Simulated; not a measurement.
# C4B at 3 levels of theory: results, times and hardware

C4B has 5 atoms, and is taken here with a charge of +1 and with spin multiplicity 3, which need not be its ground state. A run at the PBE0-D4/def2-TZVP level (155 basis functions) finished in 2.3 s, on 4 threads of an Intel Xeon Platinum 8259CL (Cascade Lake). Every run below took under ten seconds.

Neighbour distances: C–C 1.28 to 1.30 Å, B–C 1.38 Å. Single points, computed with an electronic-structure code. Settings: def2-TZVP (155 functions); unrestricted; no search from other starts. Each one ran with 4 threads of an Intel Xeon Platinum 8259CL (Cascade Lake).

| Method | Energy (hartree) | Wall time | Notes |
| --- | --- | --- | --- |
| PBE-D4 | −176.42488 | 7.5 s | started from an earlier run |
| r²SCAN-D4 | −176.54991 | 2.6 s | started from an earlier run |
| PBE0-D4 | −176.41543 | 2.3 s |  |

No ratio to PBE-D4 is drawn for r²SCAN-D4 or PBE0-D4, because of different settings or a start from an earlier run. ⟨S²⟩ of the unrestricted determinant reaches 2.21, against 2.00 for a pure spin state.

The PBE0-D4 run was launched with `dft run in.yaml --threads 4 --pin off --events-out ev --progress --plain --max-ram 3916MiB`.

Times are wall-clock times, each measured once on a shared host, where other jobs can slow it. The times of the program are those of a development build of December 2026. Results belong to these settings; their convergence is not shown here.
